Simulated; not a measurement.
Timings for Li4ZnN6H12: PBE and r²SCAN

The system is a periodic cell of composition Li4ZnN6H12. A run at the r²SCAN level (46 atoms, 6×6×3 k mesh) finished in 6.9 min, on 1 thread of an Arm Neoverse V1. Every run below took under ten minutes.

Cell: 46 atoms, space group C222_1, edges of 8.382, 8.382 and 10.552 Å, angles of 90°, 90° and 143.6°, 9.56 Å³ per atom. Single points with forces, stress, populations and field gradients, run with an electronic-structure code. Settings: a 6×6×3 k mesh; no spin polarisation. Hardware for each run: 1 thread of an Arm Neoverse V1.

Method  Basis        Gap (eV)  Pressure (GPa)  Largest force (eV/Å)  Wall time
PBE     PAW, 420 eV  2.63      −0.6            0.166                 3.6 min
r²SCAN  PAW, 500 eV  3.02      −2.8            0.331                 6.9 min

No cost ratio is given, since the runs differ in settings.

The r²SCAN run was launched with:
    dft run input.yaml --threads 1 --pin off --max-ram 2560MiB --backend cpu --events-out ev --progress --plain --runs-dir out

Times are wall-clock times, each measured once on a shared host, where other jobs can slow it. The times of the program are those of a development build of December 2026. Gaps are read on the k mesh, which can miss the band edges. The results hold for the settings shown, and need not be converged.
